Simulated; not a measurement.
# VNH3: results and run times by method

VNH3 has 5 atoms, and is taken here with a charge of +1 and with spin multiplicity 3, which need not be its ground state. A run at the CCSDT(Q)/def2-SVP level (60 basis functions) took 63 s, on one NVIDIA H100 GPU and 1 thread of an AMD EPYC 7R13 (Zen 3). Every run below took under ten minutes.

Neighbour distances: V–N 2.14 Å, N–H 1.02 Å. Single points, run with an electronic-structure code.

| Method | Basis | Energy (hartree) | Correlation energy (hartree) | Wall time | Hardware | Notes |
| --- | --- | --- | --- | --- | --- | --- |
| PBE | def2-TZVP (94 functions) | −999.97520 | – | 91 s | 1 thread, AMD EPYC 7R13 (Zen 3) | unrestricted |
| r²SCAN | def2-TZVP (94 functions) | −1000.22013 | – | 3.2 min | 1 thread, AMD EPYC 7R13 (Zen 3) | unrestricted |
| HF | def2-SVP (60 functions) | −998.73572 | – | 9.0 s | 1 thread, Arm Neoverse V1 | unrestricted |
| B3LYP | def2-TZVP (94 functions) | −1000.30935 | – | 1.8 min | 1 thread, AMD EPYC 7R13 (Zen 3) | unrestricted |
| PBE0 | def2-TZVP (94 functions) | −1000.01157 | – | 92 s | 1 thread, AMD EPYC 7R13 (Zen 3) | unrestricted |
| ωB97M-V | def2-TZVP (94 functions) | −1000.19456 | – | 5.1 min | 1 thread, AMD EPYC 7R13 (Zen 3) | unrestricted |
| B2PLYP | def2-TZVP (94 functions) | −999.97583 | – | 3.7 min | 1 thread, AMD EPYC 7R13 (Zen 3) | 10 frozen orbitals; unrestricted |
| CCSDT(Q) | def2-SVP (60 functions) | −998.95981 | −0.29894 | 63 s | 1 × NVIDIA H100 + 1 thread, AMD EPYC 7R13 (Zen 3) | 10 frozen orbitals; restricted open-shell |

No ratio to PBE/def2-TZVP is drawn for the higher levels, because of different hardware or settings or searches for a lower state. ⟨S²⟩ of the unrestricted determinant reaches 3.00, against 2.00 for a pure spin state. The T1 diagnostic reaches 0.070, so coupled cluster is less dependable here than usual.

The CCSDT(Q)/def2-SVP run was launched with `dft run in.yaml --threads 1 --pin off --events-out ev --progress --plain --max-ram 24576MiB --backend cuda --devices 0, --max-vram 18GiB`.

Times are wall-clock times, each measured once on a shared host, where other jobs can slow it. Other jobs may have used the GPU too. The times of the program are those of a development build of December 2026. Unless noted, its times include a search for a lower state from other starts. Results belong to these settings; their convergence is not shown here.
